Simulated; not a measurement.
# Timings for CuSnO4: PBE and r²SCAN

The system is a crystal of composition CuSnO4. A relaxation of cell and atoms at the r²SCAN level (12 atoms, 8×8×8 k mesh) needed 3.2 min, on 2 threads of an Intel Xeon 6975P-C (Granite Rapids). Every run below took under five minutes.

Starting cell: 12 atoms, space group I4_1md, edges of 5.492 Å, angles of 108.2°, 108.2° and 112°, 10.61 Å³ per atom. Relaxation of cell and atoms, computed with an electronic-structure code. Settings: plane waves to 500 eV with PAW; an 8×8×8 k mesh; no spin polarisation. r²SCAN took 3.2 min on 2 threads of an Intel Xeon 6975P-C (Granite Rapids). Result: relaxed volume 10.97 Å³/atom, no gap.

Starting cell: 12 atoms, space group Cmmm, edges of 5.578 Å, angles of 108.1°, 108.1° and 112.3°, 11.12 Å³ per atom. Relaxation of cell and atoms, run with an electronic-structure code. Settings: plane waves to 420 eV with PAW; an 8×8×8 k mesh; no spin polarisation. PBE took 4.5 min on 2 threads of an Arm Neoverse V1. Result: relaxed volume 11.26 Å³/atom, no gap.

The r²SCAN run was launched with `dft run input.yaml --threads 2 --pin off --max-ram 5120MiB --backend cpu --events-out ev --progress --plain --runs-dir out`.

Times are wall-clock times, each measured once on a host shared with other jobs, which makes it rough. The times of the program are those of a development build of December 2026. Results belong to these settings; their convergence is not shown here.
